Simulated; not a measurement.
# LaNiBN: results and run times by method

The system is a crystal of composition LaNiBN. A run at the r²SCAN level (4 atoms, 12×12×8 k mesh) needed 50 s, on 1 thread of an Arm Neoverse V1.

Cell: 4 atoms, space group P3m1, edges of 3.744, 3.744 and 4.808 Å, angles of 90°, 90° and 120°, 14.59 Å³ per atom. Single points with forces and stress, run with an electronic-structure code. Settings: a 12×12×8 k mesh; no spin polarisation. Hardware for each run: 1 thread of an Arm Neoverse V1.

| Method | Basis | Gap (eV) | Pressure (GPa) | Largest force (eV/Å) | Wall time | Notes |
| --- | --- | --- | --- | --- | --- | --- |
| PBE | PAW, 420 eV | none | 0.0 | 0.004 | 2.0 min | also bands on a path, DOS, Bader charges, populations and fields on a grid |
| r²SCAN | PAW, 500 eV | none | −1.2 | 0.272 | 50 s |  |

No cost ratio is given, since the runs differ in settings.

The r²SCAN run was launched with `dft run input.yaml --threads 1 --pin off --max-ram 2560MiB --backend cpu --events-out ev --progress --plain --runs-dir out`.

Times are wall-clock times, each measured once on a shared host, where other jobs can slow it. The program was a development build of December 2026, and later builds may differ in speed. The results hold for the settings shown, and need not be converged.
